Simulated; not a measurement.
# Timings for CH4AlF2N: r²SCAN, CCSD(T) and more

CH4AlF2N (SMILES [F][Al-]1([F])[CH2][NH2+]1) has 9 atoms, and is taken here as neutral and with spin multiplicity 1. A run at the CCSD(T)/def2-SVP level (94 basis functions) took 29 s, on 1 thread of an AMD EPYC (Zen 3). Every run below took under a minute.

Neighbour distances include: Al–F 1.67 Å, Al–N 1.99 Å, Al–C 1.92 Å, C–N 1.54 Å. Single points, run with an electronic-structure code. Hardware for each run: 1 thread of an AMD EPYC (Zen 3).

| Method | Basis | Energy (hartree) | Correlation energy (hartree) | Wall time | Notes |
| --- | --- | --- | --- | --- | --- |
| MP2 | def2-TZVPP (222 functions) | −536.71127 | −0.96654 | 18 s | 9 frozen orbitals |
| CCSD(T) | def2-SVP (94 functions) | −536.08316 | −0.79165 | 29 s | 9 frozen orbitals |

No ratio is drawn from the two times, since the runs differ in settings.

Another geometry was used too. Neighbour distances include: Al–F 1.65 Å, Al–N 2.01 Å, Al–C 1.96 Å, C–N 1.55 Å. Single point, run with an electronic-structure code. Settings: def2-SVP (94 functions); no search from other starts. r²SCAN-D4 took 4.8 s on 1 thread of an AMD EPYC (Zen 3). Result: energy −537.06529 hartree, HOMO–LUMO gap 6.34 eV.

The CCSD(T)/def2-SVP run was launched with `dft run input.yaml --threads 1 --pin off --max-ram 2610MiB --events-out events.jsonl --progress --plain --runs-dir runs`.

Times are wall-clock times, each measured once on a shared host, where other jobs can slow it. The program was a development build of December 2026, and later builds may differ in speed. Unless noted, its times include a search for a lower state from other starts. Results belong to these settings; their convergence is not shown here.
